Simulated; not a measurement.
# CH3BeClSi: results and run times by method

CH3BeClSi has 7 atoms, and is taken here as neutral and with spin multiplicity 1. A run at the r²SCAN-D4/def2-SVP level (74 basis functions) needed 4.2 s, on 1 thread of an AMD EPYC (Zen 3). Every run below took under ten seconds.

Neighbour distances include: Si–Cl 2.10 Å, Be–Cl 2.34 Å, Si–C 1.75 Å, Be–C 1.73 Å. Single points, computed with an electronic-structure code. Hardware for each run: 1 thread of an AMD EPYC (Zen 3).
- r²SCAN-D4 (def2-SVP, 74 functions; no search from other starts): 4.2 s; energy −803.95041 hartree
- HF (STO-3G, 31 functions): 0.69 s; energy −793.72631 hartree

No cost ratio is given, since the runs differ in settings.

The r²SCAN-D4/def2-SVP run was launched with `dft run input.yaml --threads 1 --pin off --max-ram 2610MiB --events-out events.jsonl --progress --plain --runs-dir runs`.

Times are wall-clock times, each measured once on a shared host, where other jobs can slow it. The program was a development build of December 2026, and later builds may differ in speed. Unless noted, its times include a search for a lower state from other starts. Results belong to these settings; their convergence is not shown here.
